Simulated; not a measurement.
How long does PBE0 take for Si2NH4F?

Si2NH4F (SMILES F[SiH]=N[SiH3]) has 8 atoms, and is taken here as neutral and with spin multiplicity 1. A geometry optimisation at the PBE0-D4/6-31G* level (76 basis functions) needed 77 s, on 1 thread of an Intel Xeon at 2.5 GHz (Skylake/Cascade Lake). Every run below took under five minutes.

Neighbour distances: Si–F 1.61 Å, Si–N 1.60 to 1.72 Å, Si–H 1.44 to 1.47 Å. Single points, run with an electronic-structure code. Each run used 2 threads of an Intel Xeon at 2.5 GHz (Skylake/Cascade Lake).

Method     Basis                    Energy (hartree)  Wall time  Notes
r²SCAN-D4  def2-SVP (84 functions)  −735.59642        4.8 s      no search from other starts
HF         STO-3G (32 functions)    −725.25224        0.91 s

No cost ratio is given, since the runs differ in settings.

Neighbour distances at the start: Si–F 1.60 Å, Si–N 1.61 to 1.73 Å, Si–H 1.44 to 1.47 Å. Geometry optimisation, run with an electronic-structure code. Settings: 6-31G* (76 functions). PBE0-D4 took 77 s on 1 thread of an Intel Xeon at 2.5 GHz (Skylake/Cascade Lake). Result: energy −735.59045 hartree, dipole 2.18 D.

The PBE0-D4/6-31G* run was launched with:
    dft run input.yaml --threads 1 --pin off --max-ram 2048MiB --backend cpu --events-out ev --progress --plain --runs-dir out

Times are wall-clock times, each measured once on a host shared with other jobs, which makes it rough. The program was a development build of December 2026, and later builds may differ in speed. Unless noted, its times include a search for a lower state from other starts. Results belong to these settings; their convergence is not shown here.
